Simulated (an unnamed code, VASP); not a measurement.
# How long does HSE06 take for YSF?

The system is a crystal of composition YSF. A run at the HSE06 level (6 atoms, 4×4×2 k mesh) took 23 s in the unnamed code, on 4 threads of an Arm Neoverse V2. Every run below took under five minutes.

Cell: 6 atoms, space group P4/nmm, edges of 3.777, 3.777 and 6.820 Å, angles of 90°, 16.22 Å³ per atom. Single points with forces, stress and bands on a path, run with the unnamed code. Settings: no spin polarisation. Each run used 4 threads of an Arm Neoverse V2.

| Method | Basis | k mesh | Gap (eV) | Pressure (GPa) | Largest force (eV/Å) | Wall time | Notes |
| --- | --- | --- | --- | --- | --- | --- | --- |
| PBE | PAW, 420 eV | 8×8×4 | 1.35 | 1.5 | 0.154 | 1.9 s |  |
| r²SCAN | PAW, 500 eV | 8×8×4 | 1.77 | 0.0 | 0.001 | 5.3 s | also fields on a grid |
| HF | PAW, 420 eV | 4×4×2 | 8.75 | 7.3 | 0.181 | 28 s |  |
| HSE06 | PAW, 420 eV | 4×4×2 | 2.28 | −0.4 | 0.076 | 23 s |  |
| PBE0 | PAW, 420 eV | 4×4×2 | 2.99 | −0.5 | 0.068 | 25 s | also fields on a grid |

No ratio to PBE is drawn for r²SCAN, HSE06 or PBE0, since the runs differ in settings.

Starting cell: 6 atoms, space group P4/nmm, edges of 3.788, 3.788 and 6.870 Å, angles of 90°, 16.43 Å³ per atom. Relaxations of cell and atoms, run with the unnamed code. Settings: a 6×6×4 k mesh; no spin polarisation. Each run used 4 threads of an Arm Neoverse V2.

| Method | Basis | Relaxed volume (Å³/atom) | Gap (eV) | Wall time | Notes |
| --- | --- | --- | --- | --- | --- |
| LDA | PAW, 420 eV | 15.29 | 1.00 | 9.4 s |  |
| r²SCAN | PAW, 500 eV | 16.22 | 1.77 | 15 s | also fields on a grid |

No ratio is drawn from the two times, since the runs differ in settings.

Another cell: 12 atoms, space group P4/nmm, edges of 7.546, 3.773 and 6.827 Å, angles of 90°, 16.20 Å³ per atom. Single point with forces, stress and fields on a grid, computed with VASP 6.6.1. Settings: plane waves to 520 eV with PAW (F, S, Y_sv); a 2×4×2 k mesh; no spin polarisation; r²SCAN. Result: gap 1.77 eV, pressure 0.1 GPa, largest force 0.009 eV/Å.

The HSE06 run was launched with `dft run input.yaml --threads 4 --pin off --max-ram 4608MiB --backend cpu --events-out ev --progress --plain --runs-dir out`.

Times are wall-clock times, each measured once on a shared host, where other jobs can slow it. The unnamed code was a development build of December 2026, and later builds may differ in speed. Gaps are read on the k mesh, which can miss the band edges. Results belong to these settings; their convergence is not shown here.
